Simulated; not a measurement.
# The cost of calculations on C2H7GaOS

C2H7GaOS (SMILES [CH3][Ga]([OH])[CH2]S) has 12 atoms, and is taken here as neutral and with spin multiplicity 1. A run at the CCSD(T)/def2-SVP level (127 basis functions) needed 9.6 s, on 2 threads of an Intel Xeon 6975P-C (Granite Rapids). Every run below took under ten seconds.

Neighbour distances include: Ga–O 1.81 Å, Ga–C 1.97 to 2.00 Å, C–S 1.84 Å, S–H 1.36 Å. Single points, run with an electronic-structure code. Hardware for each run: 2 threads of an Intel Xeon 6975P-C (Granite Rapids).
- MP2 (def2-TZVPP, 281 functions; 17 frozen orbitals): 6.3 s; energy −2476.56844 hartree, correlation energy −1.01071 hartree
- CCSD(T) (def2-SVP, 127 functions; 17 frozen orbitals): 9.6 s; energy −2475.88094 hartree, correlation energy −0.89539 hartree

No cost ratio is given, since the runs differ in settings.

Another geometry was used too. Neighbour distances include: Ga–O 1.72 Å, Ga–C 2.04 to 2.09 Å, C–S 1.82 Å, S–H 1.34 Å. Single point, run with an electronic-structure code. Settings: def2-SVP (127 functions); no search from other starts. r²SCAN-D4 took 1.3 s on 2 threads of an Intel Xeon 6975P-C (Granite Rapids). Result: energy −2478.10386 hartree, HOMO–LUMO gap 4.32 eV.

The CCSD(T)/def2-SVP run was launched with `dft run input.yaml --threads 2 --pin off --max-ram 5220MiB --events-out events.jsonl --progress --plain --runs-dir runs`.

Times are wall-clock times, each measured once on a shared host, where other jobs can slow it. The program was a development build of December 2026, and later builds may differ in speed. Unless noted, its times include a search for a lower state from other starts. The results hold for the settings shown, and need not be converged.
